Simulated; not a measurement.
# How long does r²SCAN take for C2HNaS?

C2HNaS (SMILES S=[C]1[CH+][Na-]1) has 5 atoms, and is taken here as neutral and with spin multiplicity 1. A run at the r²SCAN-D4/def2-SVP level (66 basis functions) finished in 1.9 s, on 1 thread of an Arm Neoverse V1. Every run below took under ten seconds.

Neighbour distances: C–S 1.61 Å, Na–C 2.28 to 2.57 Å, C–C 1.25 Å, C–H 1.06 Å. Single points, run with an electronic-structure code. Hardware for each run: 1 thread of an Arm Neoverse V1.
- r²SCAN-D4 (def2-SVP, 66 functions; no search from other starts): 1.9 s; energy −636.92259 hartree
- HF (STO-3G, 29 functions): 0.14 s; energy −628.31929 hartree

No ratio is drawn from the two times, since the runs differ in settings.

The r²SCAN-D4/def2-SVP run was launched with `dft run input.yaml --threads 1 --pin off --max-ram 2610MiB --events-out events.jsonl --progress --plain --runs-dir runs`.

Each time is the wall time of a single run on a host shared with other jobs, which makes it rough. The times of the program are those of a development build of December 2026. Unless noted, its times include a search for a lower state from other starts. The results hold for the settings shown, and need not be converged.
